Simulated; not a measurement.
# What HF and r²SCAN cost for C2H5BeF

C2H5BeF has 9 atoms, and is taken here as neutral and with spin multiplicity 1. A run at the r²SCAN-D4/def2-SVP level (76 basis functions) took 2.0 s, on 1 thread of an Arm Neoverse V1.

Neighbour distances include: C–F 1.43 Å, Be–F 1.71 Å, C–C 1.50 Å, Be–C 1.75 Å. Single points, computed with an electronic-structure code. Hardware for each run: 1 thread of an Arm Neoverse V1.
- r²SCAN-D4 (def2-SVP, 76 functions; no search from other starts): 2.0 s; energy −193.52445 hartree
- HF (STO-3G, 25 functions): 0.14 s; energy −190.21570 hartree

No ratio is drawn from the two times, since the runs differ in settings.

The r²SCAN-D4/def2-SVP run was launched with `dft run input.yaml --threads 1 --pin off --max-ram 2610MiB --events-out events.jsonl --progress --plain --runs-dir runs`.

Times are wall-clock times, each measured once on a host shared with other jobs, which makes it rough. The times of the program are those of a development build of December 2026. Unless noted, its times include a search for a lower state from other starts. Results belong to these settings; their convergence is not shown here.
